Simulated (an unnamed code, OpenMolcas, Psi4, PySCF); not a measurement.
How long does CCSDT take for S2F2?

S2F2 has 4 atoms, and is taken here with a charge of +1 and with spin multiplicity 2. A run at the CCSDT/6-31G level (44 basis functions) needed 59 s in the unnamed code, on 1 thread of an Arm Neoverse V1.

Neighbour distances: S–S 1.86 Å, S–F 1.61 Å. Single points, computed with the unnamed code. Settings: unrestricted.

Method    Basis                      Energy (hartree)  Correlation energy (hartree)  Wall time  Hardware                   Notes
BLYP      def2-SVPD (100 functions)  −995.25254        –                             12 s       1 thread, Arm Neoverse V2
PBE       def2-SVPD (100 functions)  −994.74253        –                             13 s       1 thread, Arm Neoverse V2
r²SCAN    def2-SVPD (100 functions)  −995.11645        –                             27 s       1 thread, Arm Neoverse V2
HF        def2-SVPD (100 functions)  −993.10539        –                             7.5 s      1 thread, Arm Neoverse V2
B3LYP     def2-SVPD (100 functions)  −995.27423        –                             14 s       1 thread, Arm Neoverse V2
HSE06     def2-SVPD (100 functions)  −994.75980        –                             15 s       1 thread, Arm Neoverse V2
ωB97M-V   def2-SVPD (100 functions)  −995.16039        –                             2.2 min    1 thread, Arm Neoverse V2
PBE-QIDH  def2-SVPD (100 functions)  −994.50483        –                             20 s       1 thread, Arm Neoverse V2  12 frozen orbitals
MP2       def2-SVPD (100 functions)  −993.75294        −0.64755                      8.1 s      1 thread, Arm Neoverse V2  12 frozen orbitals
RPA@PBE   def2-SVPD (100 functions)  −994.05346        −1.01540                      19 s       1 thread, Arm Neoverse V2  12 frozen orbitals
CCSD(T)   def2-SVPD (100 functions)  −993.80223        −0.69684                      89 s       1 thread, Arm Neoverse V2  12 frozen orbitals
CCSDT     6-31G (44 functions)       −993.61926        −0.37662                      59 s       1 thread, Arm Neoverse V1  12 frozen orbitals
CCSDT(Q)  STO-3G (28 functions)      −982.18667        −0.12401                      4.5 s      1 thread, Arm Neoverse V1  12 frozen orbitals
full CI   STO-3G (28 functions)      −982.18664        –                             12 s       1 thread, Arm Neoverse V1  12 frozen orbitals

No ratio to PBE/def2-SVPD is drawn for the higher levels, because of different hardware or settings or searches for a lower state. MP2/def2-SVPD gives 93 % of the correlation energy of CCSD(T)/def2-SVPD.

The geometry is the same as above. Single points, run with Psi4 1.11. Settings: def2-SVPD (100 functions); unrestricted.

Method      Energy (hartree)  Correlation energy (hartree)  Hardware                                              Notes
PBE         −994.74253        –                             1 thread, Intel Xeon Platinum 8581C (Emerald Rapids)
r²SCAN      −995.11650        –                             1 thread, Intel Xeon Platinum 8175M (Skylake)         also forces
HF          −993.10539        –                             1 thread, Intel Xeon Platinum 8175M (Skylake)
PBE0        −994.78115        –                             1 thread, Intel Xeon Platinum 8175M (Skylake)         also forces
DSD-PBEP86  −994.29193        –                             1 thread, Intel Xeon at 2.7 GHz                       12 frozen orbitals; density fitting for correlation
MP2         −993.75294        −0.64755                      1 thread, Intel Xeon Platinum 8175M (Skylake)         12 frozen orbitals
MP3         −993.76468        −0.65929                      1 thread, Intel Xeon at 2.7 GHz                       12 frozen orbitals
CCSD        −993.77863        −0.67324                      1 thread, Intel Xeon Platinum 8581C (Emerald Rapids)  12 frozen orbitals

MP2 gives 96 % of the correlation energy of CCSD.

The geometry is the same as above. Single points, run with PySCF 2.14.0. Settings: STO-6G (28 functions); unrestricted. Each one ran with 1 thread of an Arm Neoverse V1.

Method   Energy (hartree)  Correlation energy (hartree)  Notes
PBE      −991.30182        –
r²SCAN   −991.78312        –
PBE0     −991.41231        –
B2PLYP   −991.29524        –                             12 frozen orbitals
MP2      −989.97840        −0.08575                      12 frozen orbitals
CISD     −990.00593        −0.11328                      12 frozen orbitals
CCSD(T)  −990.01518        −0.12253                      12 frozen orbitals
CCSDT    −990.01705        −0.12440                      12 frozen orbitals

CCSDT lies 1.87 millihartree below CCSD(T).

The geometry is the same as above. Single points, computed with OpenMolcas 26.06. Settings: def2-SVPD (100 functions); unrestricted. Each run used 1 thread of an Arm Neoverse V1.

Method  Energy (hartree)
PBE     −994.74253
r²SCAN  −995.11641
HF      −993.10539
PBE0    −994.78116

The CCSDT/6-31G run was launched with:
    dft run run.yaml --threads 1 --pin off --max-ram 3480MiB --events-out events.jsonl --progress --plain --runs-dir runs

Each time is the wall time of a single run on a host shared with other jobs, which makes it rough. The times of the unnamed code are those of a development build of December 2026. Unless noted, its times include a search for a lower state from other starts. The results hold for the settings shown, and need not be converged.
